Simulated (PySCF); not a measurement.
What HF and ωB97X cost for C4H8NO

C4H8NO (SMILES CC(=O)C(C)[NH-]) has 14 atoms, and is taken here with a charge of −1 and with spin multiplicity 1. A run at the ωB97X-D3(BJ)/ma-def2-SVP level (148 basis functions) took 13 s in PySCF, on 1 thread of an Arm Neoverse N1. Every run below took under a minute.

Neighbour distances include: C–O 1.23 Å, C–N 1.38 Å, C–C 1.55 Å, N–H 1.03 Å. Single points, run with PySCF 2.14.0 (with in-house routines). Settings: ma-def2-SVP (148 functions); density fitting. Each one ran with 1 thread of an Arm Neoverse N1.

Method        Energy (hartree)  HOMO–LUMO gap (eV)  Wall time
HF            −285.15803        6.73                2.8 s
ωB97X-D3(BJ)  −287.09669        6.10                13 s

No cost ratio is given, because of a very short run.

Each time is the wall time of a single run on a shared host, where other jobs can slow it. The results hold for the settings shown, and need not be converged.
